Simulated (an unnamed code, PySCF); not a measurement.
# Timings for C3H4FN: CCSD(T) and more

C3H4FN (SMILES FC1=CCN1) has 9 atoms, and is taken here as neutral and with spin multiplicity 1. A run at the CCSD(T)/def2-TZVPP level (211 basis functions) needed 2.0 min in the unnamed code, on 2 threads of an Arm Neoverse V1.

Neighbour distances include: C–F 1.31 Å, C–N 1.40 to 1.50 Å, C–C 1.33 to 1.51 Å, N–H 1.02 Å. Single points, run with the unnamed code. Each one ran with 2 threads of an Arm Neoverse V1.

| Method | Basis | Energy (hartree) | Correlation energy (hartree) | HOMO–LUMO gap (eV) | Dipole (D) | Wall time | Notes |
| --- | --- | --- | --- | --- | --- | --- | --- |
| BLYP-D4 | def2-TZVPP (211 functions) | −271.29702 | – | 5.24 | – | 2.5 s |  |
| revPBE-D4 | def2-TZVPP (211 functions) | −271.30110 | – | 5.31 | – | 2.5 s |  |
| B97M-V | def2-TZVPP (211 functions) | −271.31746 | – | 5.90 | – | 11 s |  |
| r²SCAN-D4 | def2-TZVPP (211 functions) | −271.21833 | – | 5.76 | 1.77 | 6.0 s | also forces |
| BHLYP-D4 | def2-TZVPP (211 functions) | −271.21802 | – | 9.40 | – | 3.4 s |  |
| HSE06-D4 | def2-TZVPP (211 functions) | −271.05413 | – | 6.74 | – | 3.4 s |  |
| PBE0-D4 | def2-TZVPP (211 functions) | −271.06772 | – | 7.53 | – | 3.0 s |  |
| B2PLYP | def2-TZVPP (211 functions) | −271.15650 | – | – | – | 6.5 s | 5 frozen orbitals |
| MP2 | def2-QZVPP (405 functions) | −270.86504 | −1.00205 | – | – | 24 s | 5 frozen orbitals |
| RPA@PBE | def2-TZVPP (211 functions) | −271.25453 | −1.45726 | – | – | 7.0 s | 5 frozen orbitals |
| CCSD(T) | def2-TZVPP (211 functions) | −270.84446 | −0.99345 | – | – | 2.0 min | 5 frozen orbitals |

At the same numerical settings on the same kind of machine, B2PLYP/def2-TZVPP took about 2.6 times as long as BLYP-D4/def2-TZVPP, RPA@PBE/def2-TZVPP about 2.8 times and CCSD(T)/def2-TZVPP about 48 times. No ratio to BLYP-D4/def2-TZVPP is drawn for r²SCAN-D4/def2-TZVPP or MP2/def2-QZVPP, since the runs differ in settings.

Neighbour distances include: C–F 1.31 Å, C–N 1.40 to 1.50 Å, C–C 1.33 to 1.51 Å, N–H 1.02 Å. Single points with forces, computed with PySCF 2.14.0. Each run used 1 thread of an Intel Xeon Platinum 8488C (Sapphire Rapids).

| Method | Basis | Energy (hartree) | Correlation energy (hartree) | HOMO–LUMO gap (eV) | Dipole (D) | Notes |
| --- | --- | --- | --- | --- | --- | --- |
| PBE | def2-TZVP (179 functions) | −271.05098 | – | 5.29 | 1.73 |  |
| TPSS | 6-311G** (114 functions) | −271.35569 | – | 5.54 | 1.74 |  |
| HF | 3-21G (53 functions) | −268.23718 | – | 14.56 | 2.29 |  |
| PBE0 | 3-21G (53 functions) | −269.45329 | – | 7.59 | 1.95 |  |
| MP2 | 3-21G (53 functions) | −268.72313 | −0.48595 | – | – | 5 frozen orbitals |

No ratio to PBE/def2-TZVP is drawn for TPSS/6-311G**, PBE0/3-21G or MP2/3-21G, since the runs differ in settings.

The CCSD(T)/def2-TZVPP run was launched with `dft run in.yaml --threads 2 --pin off --events-out ev --progress --plain --max-ram 4352MiB`.

Times are wall-clock times, each measured once on a host shared with other jobs, which makes it rough. The unnamed code was a development build of December 2026, and later builds may differ in speed. Unless noted, its times include a search for a lower state from other starts. Results belong to these settings; their convergence is not shown here.
